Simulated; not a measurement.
The cost of calculations on C12H9IO

C12H9IO has 23 atoms, and is taken here as neutral and with spin multiplicity 3, which need not be its ground state. A run at the PBE0-DH/def2-mTZVPP level (333 basis functions) needed 4.0 min, on 4 threads of an Arm Neoverse V2.

Neighbour distances include: O–I 2.15 Å, C–I 2.11 to 2.18 Å, C–C 1.38 to 1.47 Å, O–H 0.97 Å. Single points, run with an electronic-structure code. Settings: unrestricted; no search from other starts; core potential. Each run used 4 threads of an Arm Neoverse V2.

Method   Basis                        Energy (hartree)  Wall time  Notes
PBE-D4   def2-SVP (253 functions)     −834.38086        16 s       started from an earlier run
PBE0-D4  def2-SVP (253 functions)     −834.42748        35 s
PBE0-DH  def2-mTZVPP (333 functions)  −834.73623        4.0 min    17 frozen orbitals; also forces

No ratio to PBE-D4/def2-SVP is drawn for PBE0-D4/def2-SVP or PBE0-DH/def2-mTZVPP, since the runs differ in settings.

The PBE0-DH/def2-mTZVPP run was launched with:
    dft run in.yaml --threads 4 --pin off --events-out ev --progress --plain --max-ram 6963MiB

Times are wall-clock times, each measured once on a shared host, where other jobs can slow it. The times of the program are those of a development build of December 2026. Results belong to these settings; their convergence is not shown here.
